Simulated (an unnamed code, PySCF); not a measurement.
# C5H9BF2 at 3 levels of theory: results, times and hardware

C5H9BF2 (SMILES C=CCC(C)B(F)F) has 17 atoms, and is taken here as neutral and with spin multiplicity 1.

Neighbour distances: B–F 1.32 Å, C–C 1.32 to 1.54 Å, B–C 1.59 Å, C–H 1.08 to 1.10 Å. Single points, computed with the unnamed code. Each run used 4 threads of an Arm Neoverse V2.

| Method | Basis | Energy (hartree) | Wall time | Notes |
| --- | --- | --- | --- | --- |
| r²SCAN-D4 | def2-SVP (157 functions) | −420.05365 | 1.8 s | no search from other starts |
| HF | STO-3G (49 functions) | −412.81867 | 0.18 s |  |

No ratio is drawn from the two times, since the runs differ in settings.

Another geometry was used too. Neighbour distances: B–F 1.32 Å, C–C 1.32 to 1.55 Å, B–C 1.59 Å, C–H 1.08 to 1.09 Å. TDDFT calculation with polarisability, computed with PySCF 2.14.0 (with in-house routines). Settings: def2-SVPD (238 functions); density fitting; PBE0 (6 singlets and 2 triplets). Result: lowest singlet excitation 6.75 eV, HOMO–LUMO gap 7.71 eV.

The r²SCAN-D4/def2-SVP run was launched with `dft run input.yaml --threads 4 --pin off --max-ram 7830MiB --events-out events.jsonl --progress --plain --runs-dir runs`.

Each time is the wall time of a single run on a host shared with other jobs, which makes it rough. The unnamed code was a development build of December 2026, and later builds may differ in speed. Unless noted, its times include a search for a lower state from other starts. Results belong to these settings; their convergence is not shown here.
